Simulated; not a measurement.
# What HF and r²SCAN cost for BeAlSbHF

BeAlSbHF has 5 atoms, and is taken here as neutral and with spin multiplicity 3, which need not be its ground state. A run at the r²SCAN-D4/def2-SVP level (72 basis functions) finished in 6.3 s, on 1 thread of an Arm Neoverse V1. Every run below took under ten seconds.

Neighbour distances include: Al–Sb 2.76 Å, Be–Sb 2.35 Å, Al–F 1.67 Å, Be–Al 2.22 Å. Single points, computed with an electronic-structure code. Settings: unrestricted. Hardware for each run: 1 thread of an Arm Neoverse V1.
- r²SCAN-D4 (def2-SVP, 72 functions; no search from other starts; core potential): 6.3 s; energy −597.72651 hartree
- HF (STO-3G, 47 functions): 3.6 s; energy −6603.44201 hartree

No cost ratio is given, since the runs differ in settings. ⟨S²⟩ of the unrestricted determinant reaches 2.21, against 2.00 for a pure spin state.

The r²SCAN-D4/def2-SVP run was launched with `dft run input.yaml --threads 1 --pin off --max-ram 2610MiB --events-out events.jsonl --progress --plain --runs-dir runs`.

Times are wall-clock times, each measured once on a shared host, where other jobs can slow it. The program was a development build of December 2026, and later builds may differ in speed. Unless noted, its times include a search for a lower state from other starts. Results belong to these settings; their convergence is not shown here.
